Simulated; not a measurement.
# Timings for C2H6AlN: BLYP, CCSD(T) and more

C2H6AlN has 10 atoms, and is taken here as neutral and with spin multiplicity 1. A run at the CCSD(T)/def2-TZVPP level (219 basis functions) finished in 26 s, on 2 threads of an Intel Xeon 6975P-C (Granite Rapids).

Neighbour distances include: Al–N 1.97 Å, Al–C 2.08 to 2.36 Å, C–N 1.30 Å, C–C 1.44 Å. Single points, run with an electronic-structure code. Hardware for each run: 2 threads of an Intel Xeon 6975P-C (Granite Rapids).

| Method | Basis | Energy (hartree) | Correlation energy (hartree) | HOMO–LUMO gap (eV) | Dipole (D) | Wall time | Notes |
| --- | --- | --- | --- | --- | --- | --- | --- |
| BLYP-D4 | def2-TZVPP (219 functions) | −377.01118 | – | 3.72 | – | 1.4 s |  |
| revPBE-D4 | def2-TZVPP (219 functions) | −376.98138 | – | 3.76 | – | 1.3 s |  |
| B97M-V | def2-TZVPP (219 functions) | −376.99645 | – | 4.26 | – | 6.0 s |  |
| r²SCAN-D4 | def2-TZVPP (219 functions) | −376.94836 | – | 4.15 | 3.70 | 3.1 s | also forces |
| HSE06-D4 | def2-TZVPP (219 functions) | −376.76642 | – | 5.10 | – | 1.9 s |  |
| PBE0-D4 | def2-TZVPP (219 functions) | −376.78072 | – | 5.89 | – | 1.8 s |  |
| ωB97X-V | def2-TZVPP (219 functions) | −376.97277 | – | 10.46 | – | 4.8 s |  |
| B2PLYP | def2-TZVPP (219 functions) | −376.81725 | – | – | – | 3.5 s | 8 frozen orbitals |
| MP2 | def2-QZVPP (421 functions) | −376.32343 | −0.66418 | – | – | 14 s | 8 frozen orbitals |
| RPA@PBE | def2-TZVPP (219 functions) | −376.65504 | −1.05680 | – | – | 3.2 s | 8 frozen orbitals |
| CCSD(T) | def2-TZVPP (219 functions) | −376.33307 | −0.68732 | – | – | 26 s | 8 frozen orbitals |

On like hardware and at like settings, B2PLYP/def2-TZVPP took about 2.6 times as long as BLYP-D4/def2-TZVPP, RPA@PBE/def2-TZVPP about 2.4 times and CCSD(T)/def2-TZVPP about 19 times. No ratio to BLYP-D4/def2-TZVPP is drawn for r²SCAN-D4/def2-TZVPP or MP2/def2-QZVPP, since the runs differ in settings.

The CCSD(T)/def2-TZVPP run was launched with `dft run in.yaml --threads 2 --pin off --events-out ev --progress --plain --max-ram 4352MiB`.

Times are wall-clock times, each measured once on a host shared with other jobs, which makes it rough. The program was a development build of December 2026, and later builds may differ in speed. Unless noted, its times include a search for a lower state from other starts. Results belong to these settings; their convergence is not shown here.
